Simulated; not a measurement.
# What r²SCAN and CCSD(T) cost for C4H8S3

C4H8S3 (SMILES CSCSC(C)=S) has 15 atoms, and is taken here as neutral and with spin multiplicity 1. A run at the CCSD(T)/def2-SVP level (150 basis functions) took 28 s, on 4 threads of an Arm Neoverse V1. Every run below took under a minute.

Neighbour distances: C–S 1.64 to 1.83 Å, C–C 1.51 Å, C–H 1.10 Å. Single points, run with an electronic-structure code. Hardware for each run: 4 threads of an Arm Neoverse V1.

| Method | Basis | Energy (hartree) | Correlation energy (hartree) | Wall time | Notes |
| --- | --- | --- | --- | --- | --- |
| MP2 | def2-TZVPP (362 functions) | −1350.00232 | −1.21242 | 11 s | 19 frozen orbitals |
| CCSD(T) | def2-SVP (150 functions) | −1349.27245 | −1.07428 | 28 s | 19 frozen orbitals |

No ratio is drawn from the two times, since the runs differ in settings.

Another geometry was used too. Neighbour distances: C–S 1.63 to 1.83 Å, C–C 1.49 Å, C–H 1.08 to 1.09 Å. Single point, run with an electronic-structure code. Settings: def2-SVP (150 functions); no search from other starts. r²SCAN-D4 took 2.2 s on 4 threads of an Arm Neoverse V1. Result: energy −1351.14530 hartree.

The CCSD(T)/def2-SVP run was launched with `dft run input.yaml --threads 4 --pin off --max-ram 7830MiB --events-out events.jsonl --progress --plain --runs-dir runs`.

Times are wall-clock times, each measured once on a host shared with other jobs, which makes it rough. The times of the program are those of a development build of December 2026. Unless noted, its times include a search for a lower state from other starts. Results belong to these settings; their convergence is not shown here.
